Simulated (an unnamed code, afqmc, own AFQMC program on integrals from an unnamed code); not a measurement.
# AFQMC/CISD for BNH4

BNH4 has 6 atoms, and is taken here as neutral and with spin multiplicity 3, which need not be its ground state.

Neighbour distances: N–H 1.04 to 1.24 Å, B–H 1.19 to 1.27 Å. The geometry need not be a minimum. Single points, run with the unnamed code.

| Method | Basis | Energy (hartree) | Correlation energy (hartree) | Wall time | Hardware | Notes |
| --- | --- | --- | --- | --- | --- | --- |
| LDA | cc-pVDZ (48 functions) | −80.98784 | – | 0.54 s | 1 thread, Intel Xeon 6975P-C (Granite Rapids) | unrestricted |
| PBE | cc-pVDZ (48 functions) | −81.66993 | – | 1.1 s | 1 thread, Intel Xeon 6975P-C (Granite Rapids) | unrestricted |
| r²SCAN | cc-pVDZ (48 functions) | −81.74344 | – | 1.2 s | 1 thread, Intel Xeon 6975P-C (Granite Rapids) | unrestricted |
| HF | cc-pVDZ (48 functions) | −81.28942 | – | 0.24 s | 1 thread, Intel Xeon 6975P-C (Granite Rapids) | unrestricted |
| B3LYP | cc-pVDZ (48 functions) | −81.80232 | – | 0.69 s | 1 thread, Intel Xeon 6975P-C (Granite Rapids) | unrestricted |
| PBE0 | cc-pVDZ (48 functions) | −81.68679 | – | 0.60 s | 1 thread, Intel Xeon 6975P-C (Granite Rapids) | unrestricted |
| ωB97M-V | cc-pVDZ (48 functions) | −81.73386 | – | 2.0 s | 1 thread, Intel Xeon 6975P-C (Granite Rapids) | unrestricted |
| B2PLYP | cc-pVDZ (48 functions) | −81.69729 | – | 1.0 s | 1 thread, Intel Xeon 6975P-C (Granite Rapids) | 2 frozen orbitals; unrestricted |
| MP2 | cc-pVDZ (48 functions) | −81.50923 | −0.23244 | 1.3 s | 1 thread, Intel Xeon 6975P-C (Granite Rapids) | 2 frozen orbitals; restricted open-shell; also forces |
| RPA@PBE | cc-pVDZ (48 functions) | −81.70105 | −0.43233 | 1.9 s | 1 thread, Intel Xeon 6975P-C (Granite Rapids) | 2 frozen orbitals; unrestricted |
| SC-NEVPT2(4,4) | cc-pVDZ (48 functions) | −81.51185 | – | 1.1 s | 1 thread, Intel Xeon 6975P-C (Granite Rapids) | frozen core; restricted open-shell |
| CCSD(T) | cc-pVDZ (48 functions) | −81.55500 | −0.26558 | 1.9 s | 1 thread, Intel Xeon 6975P-C (Granite Rapids) | 2 frozen orbitals; unrestricted |
| CCSD(T) | def2-QZVPP (234 functions) | −81.66118 | −0.34041 | 14 s | 1 × NVIDIA H100 + 1 thread, AMD EPYC 7R13 (Zen 3) | 2 frozen orbitals; unrestricted |
| CCSDT(Q) | cc-pVDZ (48 functions) | −81.55628 | −0.26685 | 38 s | 1 thread, Intel Xeon 6975P-C (Granite Rapids) | 2 frozen orbitals; unrestricted |

No ratio to PBE/cc-pVDZ is drawn for the higher levels, because of different hardware or settings or searches for a lower state. CCSDT(Q)/cc-pVDZ lies 1.28 millihartree below CCSD(T)/cc-pVDZ.

The geometry is the same as above. Single point, run with afqmc (an in-house AFQMC program). Settings: cc-pVTZ (116 functions); unrestricted; 12 correlated electrons; integrals made beforehand. AFQMC/CISD (phaseless, with the CISD trial state; statistical error 0.20 millihartree) result: energy −81.63899 hartree.

The AFQMC/CISD/cc-pVTZ run was launched with `afqmc ham --method phaseless --trial cisd --walkers 600 --populations 10 --least-time 60 --time-step 0.005 --steps-per-block 50 --equilibration-blocks 28 --max-blocks 4000 --target-error 0.00021 --factor-cut 1e-05 --start spin_pure --seed 2637 --release-times 0.24,0.51,0.99,1.62,2.4 --release-step 0.03 --release-every 3 --taylor-order 6`.

Times are wall-clock times, each measured once on a shared host, where other jobs can slow it. Other jobs may have used the GPU too. The unnamed code was a development build of December 2026, and later builds may differ in speed. Unless noted, its times include a search for a lower state from other starts. The results hold for the settings shown, and need not be converged.
